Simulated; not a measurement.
Timings for CH4N2OSi: BLYP, CCSD(T) and more

CH4N2OSi has 9 atoms, and is taken here as neutral and with spin multiplicity 1. A run at the CCSD(T)/def2-TZVPP level (222 basis functions) needed 2.0 min, on 2 threads of an Arm Neoverse V2. Every run below took under five minutes.

Neighbour distances include: Si–O 1.74 Å, Si–N 1.68 to 1.76 Å, Si–C 2.05 Å, C–O 1.37 Å. Single points, computed with an electronic-structure code. Each one ran with 2 threads of an Arm Neoverse V2.

Method     Basis                       Energy (hartree)  Correlation energy (hartree)  HOMO–LUMO gap (eV)  Dipole (D)  Wall time  Notes
BLYP-D4    def2-TZVPP (222 functions)  −514.85055        –                             4.87                –           2.5 s
revPBE-D4  def2-TZVPP (222 functions)  −514.78557        –                             4.90                –           2.3 s
B97M-V     def2-TZVPP (222 functions)  −514.78126        –                             5.61                –           11 s
r²SCAN-D4  def2-TZVPP (222 functions)  −514.75312        –                             5.44                2.46        5.5 s      also forces
HSE06-D4   def2-TZVPP (222 functions)  −514.50826        –                             6.64                –           3.5 s
PBE0-D4    def2-TZVPP (222 functions)  −514.52586        –                             7.44                –           3.2 s
ωB97X-V    def2-TZVPP (222 functions)  −514.77727        –                             12.13               –           9.0 s
B2PLYP     def2-TZVPP (222 functions)  −514.61255        –                             –                   –           7.0 s      9 frozen orbitals
MP2        def2-QZVPP (418 functions)  −514.05496        −0.97635                      –                   –           21 s       9 frozen orbitals
RPA@PBE    def2-TZVPP (222 functions)  −514.42774        −1.43192                      –                   –           5.5 s      9 frozen orbitals
CCSD(T)    def2-TZVPP (222 functions)  −514.02732        −0.96890                      –                   –           2.0 min    9 frozen orbitals

With matching settings and hardware, B2PLYP/def2-TZVPP took about 2.8 times as long as BLYP-D4/def2-TZVPP, RPA@PBE/def2-TZVPP about 2.2 times and CCSD(T)/def2-TZVPP about 47 times. No ratio to BLYP-D4/def2-TZVPP is drawn for r²SCAN-D4/def2-TZVPP or MP2/def2-QZVPP, since the runs differ in settings.

The CCSD(T)/def2-TZVPP run was launched with:
    dft run in.yaml --threads 2 --pin off --events-out ev --progress --plain --max-ram 4352MiB

Times are wall-clock times, each measured once on a shared host, where other jobs can slow it. The program was a development build of December 2026, and later builds may differ in speed. Unless noted, its times include a search for a lower state from other starts. The results hold for the settings shown, and need not be converged.
